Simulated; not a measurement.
# Timings for Si3H3F: HF and r²SCAN

Si3H3F (SMILES F[Si]#[Si][SiH3]) has 7 atoms, and is taken here as neutral and with spin multiplicity 1. A run at the r²SCAN-D4/def2-SVP level (83 basis functions) finished in 1.6 s, on 2 threads of an Intel Xeon Platinum 8259CL (Cascade Lake).

Neighbour distances: Si–Si 2.29 to 2.30 Å, Si–F 1.68 Å, Si–H 1.47 to 1.48 Å. Single points, run with an electronic-structure code. Hardware for each run: 2 threads of an Intel Xeon Platinum 8259CL (Cascade Lake).

| Method | Basis | Energy (hartree) | HOMO–LUMO gap (eV) | Wall time | Notes |
| --- | --- | --- | --- | --- | --- |
| r²SCAN-D4 | def2-SVP (83 functions) | −969.57265 | 0.67 | 1.6 s | no search from other starts |
| HF | STO-3G (35 functions) | −956.48344 | – | 0.26 s |  |

No cost ratio is given, since the runs differ in settings.

The r²SCAN-D4/def2-SVP run was launched with `dft run input.yaml --threads 2 --pin off --max-ram 4350MiB --events-out events.jsonl --progress --plain --runs-dir runs`.

Each time is the wall time of a single run on a shared host, where other jobs can slow it. The program was a development build of December 2026, and later builds may differ in speed. Unless noted, its times include a search for a lower state from other starts. Results belong to these settings; their convergence is not shown here.
